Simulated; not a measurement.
# What BLYP and CCSD(T) cost for CH5Cl2InS

CH5Cl2InS (SMILES [CH3][In-]([SH2+])([Cl])[Cl]) has 10 atoms, and is taken here as neutral and with spin multiplicity 1. A run at the CCSD(T)/def2-TZVPP level (277 basis functions) finished in 3.3 min, on 8 threads of an Arm Neoverse V1. Every run below took under five minutes.

Neighbour distances include: In–Cl 2.36 Å, In–S 2.80 Å, In–C 2.13 Å, S–H 1.35 Å. Single points, computed with an electronic-structure code. Settings: core potential. Each one ran with 8 threads of an Arm Neoverse V1.

| Method | Basis | Energy (hartree) | Correlation energy (hartree) | HOMO–LUMO gap (eV) | Dipole (D) | Wall time | Notes |
| --- | --- | --- | --- | --- | --- | --- | --- |
| BLYP-D4 | def2-TZVPP (277 functions) | −1549.95609 | – | 4.86 | – | 1.7 s |  |
| revPBE-D4 | def2-TZVPP (277 functions) | −1549.83746 | – | 5.01 | – | 1.8 s |  |
| B97M-V | def2-TZVPP (277 functions) | −1549.68894 | – | 5.58 | – | 7.5 s |  |
| r²SCAN-D4 | def2-TZVPP (277 functions) | −1549.98525 | – | 5.53 | 3.87 | 4.1 s | also forces |
| CAM-B3LYP-D4 | def2-TZVPP (277 functions) | −1550.02246 | – | 9.40 | – | 3.5 s |  |
| HSE06-D4 | def2-TZVPP (277 functions) | −1549.51113 | – | 6.37 | – | 3.1 s |  |
| PBE0-D4 | def2-TZVPP (277 functions) | −1549.53849 | – | 7.13 | – | 3.1 s |  |
| B2PLYP | def2-TZVPP (277 functions) | −1549.38072 | – | – | – | 4.7 s | 20 frozen orbitals |
| MP2 | def2-QZVPP (499 functions) | −1548.03655 | −1.29388 | – | – | 15 s | 20 frozen orbitals |
| RPA@PBE | def2-TZVPP (277 functions) | −1548.29667 | −1.66495 | – | – | 4.2 s | 20 frozen orbitals |
| CCSD(T) | def2-TZVPP (277 functions) | −1547.83961 | −1.13708 | – | – | 3.3 min | 20 frozen orbitals |

At the same numerical settings on the same kind of machine, B2PLYP/def2-TZVPP took about 2.7 times as long as BLYP-D4/def2-TZVPP, RPA@PBE/def2-TZVPP about 2.4 times and CCSD(T)/def2-TZVPP about 120 times. No ratio to BLYP-D4/def2-TZVPP is drawn for r²SCAN-D4/def2-TZVPP or MP2/def2-QZVPP, since the runs differ in settings.

The CCSD(T)/def2-TZVPP run was launched with `dft run in.yaml --threads 8 --pin off --events-out ev --progress --plain --max-ram 18278MiB`.

Times are wall-clock times, each measured once on a host shared with other jobs, which makes it rough. The times of the program are those of a development build of December 2026. Unless noted, its times include a search for a lower state from other starts. The results hold for the settings shown, and need not be converged.
